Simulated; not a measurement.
# How long does HSE06 take for Al16CN15?

The system is a supercell of composition Al16CN15. A run at the HSE06 level (32 atoms, 1×1×1 shifted k mesh) needed 35 s, on one NVIDIA H100 GPU and 2 threads of an AMD EPYC 7R13 (Zen 3), building on an earlier run. Every run below took under a minute.

Cell: 32 atoms, edges of 6.260, 6.260 and 10.035 Å, angles of 90°, 90° and 120°, 10.64 Å³ per atom. Single points with forces, run with an electronic-structure code. Settings: a 1×1×1 shifted k mesh; spin-polarised; total moment held. Hardware for each run: one NVIDIA H100 GPU and 2 threads of an AMD EPYC 7R13 (Zen 3).

| Method | Basis | Gap (eV) | Largest force (eV/Å) | Net moment (μB) | Wall time | Notes |
| --- | --- | --- | --- | --- | --- | --- |
| PBE | PAW (an earlier set), 550 eV | 0.56 | 0.025 | 1.00 | 1.6 s |  |
| r²SCAN | PAW (an earlier set), 500 eV | 1.10 | 0.174 | 1.00 | 2.5 s |  |
| HSE06 | PAW (an earlier set), 420 eV | 1.93 | 0.292 | 1.00 | 35 s | started from an earlier run; also populations, field gradients and analysis of states |

No ratio to PBE is drawn for r²SCAN or HSE06, since the runs differ in settings.

Times are wall-clock times, each measured once on a host shared with other jobs, which makes it rough. Other jobs may have used the GPU too. The program was a development build of December 2026, and later builds may differ in speed. With spin, its times can include a search for a lower state. Gaps lie between the cell's highest filled and lowest empty level on the k mesh. The 1×1×1 mesh is coarse, and a denser one would cost more. The results hold for the settings shown, and need not be converged.
